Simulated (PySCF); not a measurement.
# The cost of calculations on C5H11O2P

C5H11O2P (SMILES CCC[PH](=O)C(C)=O) has 19 atoms, and is taken here as neutral and with spin multiplicity 1. A TDDFT calculation at the PBE0/def2-SVPD level (258 basis functions) finished in 52 s in PySCF, on 1 thread of an Arm Neoverse V1. Every run below took under a minute.

Neighbour distances include: P–O 1.47 Å, C–P 1.84 to 1.87 Å, C–O 1.20 Å, C–C 1.49 to 1.52 Å. TDDFT calculations with polarisability, computed with PySCF 2.14.0 (with in-house routines). Settings: density fitting. Each one ran with 1 thread of an Arm Neoverse V1.

| Method | Basis | Lowest singlet excitation (eV) | HOMO–LUMO gap (eV) | Wall time | Notes |
| --- | --- | --- | --- | --- | --- |
| HCTH407 | cc-pVDZ (171 functions) | 3.37 | 3.15 | 39 s | 3 singlets and 5 triplets |
| PBE0 | def2-SVPD (258 functions) | 3.63 | 5.62 | 52 s | 6 singlets and 2 triplets |

No ratio is drawn from the two times, since the runs differ in settings.

Times are wall-clock times, each measured once on a host shared with other jobs, which makes it rough. Results belong to these settings; their convergence is not shown here.
